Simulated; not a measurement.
K3Sb at 5 levels of theory: results, times and hardware

The system is a crystal of composition K3Sb. A run at the HSE06 level (8 atoms, 6×6×2 k mesh) finished in 79 s, on one NVIDIA H100 GPU and 2 threads of an AMD EPYC 7R13 (Zen 3). Every run below took under five minutes.

Cell: 8 atoms, space group P6_3/mmc, edges of 6.072, 6.072 and 10.765 Å, angles of 90°, 90° and 120°, 42.97 Å³ per atom. Single points with forces and stress, computed with an electronic-structure code. Settings: no spin polarisation.

Method  Basis        k mesh  Gap (eV)  Pressure (GPa)  Largest force (eV/Å)  Wall time  Hardware                                            Notes
PBE     PAW, 420 eV  6×6×4   0.44      0.3             0.029                 19 s       2 threads, AMD EPYC 7R13 (Zen 3)                    also bands on a path and fields on a grid
r²SCAN  PAW, 500 eV  6×6×2   0.81      0.0             0.002                 22 s       2 threads, Arm Neoverse V1
HSE06   PAW, 420 eV  6×6×2   0.94      0.1             0.014                 79 s       1 × NVIDIA H100 + 2 threads, AMD EPYC 7R13 (Zen 3)  also bands on a path and fields on a grid
PBE0    PAW, 420 eV  6×6×2   1.51      0.1             0.013                 92 s       1 × NVIDIA H100 + 2 threads, AMD EPYC 7R13 (Zen 3)  also bands on a path and fields on a grid

No ratio to PBE is drawn for r²SCAN, HSE06 or PBE0, since the runs differ in hardware and settings.

Starting cell: 8 atoms, space group P6_3/mmc, edges of 6.122, 6.122 and 10.874 Å, angles of 90°, 90° and 120°, 44.12 Å³ per atom. Relaxations of cell and atoms, run with an electronic-structure code. Settings: a 6×6×2 k mesh; no spin polarisation. Each run used 2 threads of an AMD EPYC 7R13 (Zen 3).

Method  Basis        Relaxed volume (Å³/atom)  Gap (eV)  Wall time  Notes
PBEsol  PAW, 420 eV  41.70                     0.43      18 s       also fields on a grid
r²SCAN  PAW, 500 eV  42.96                     0.81      43 s

No ratio is drawn from the two times, since the runs differ in settings.

The r²SCAN (relaxation) run was launched with:
    dft run input.yaml --threads 2 --pin off --max-ram 18432MiB --backend cpu --events-out ev --progress --plain --runs-dir out

Times are wall-clock times, each measured once on a shared host, where other jobs can slow it. Other jobs may have used the GPU too. The program was a development build of December 2026, and later builds may differ in speed. Gaps are read on the k mesh, which can miss the band edges. Results belong to these settings; their convergence is not shown here.
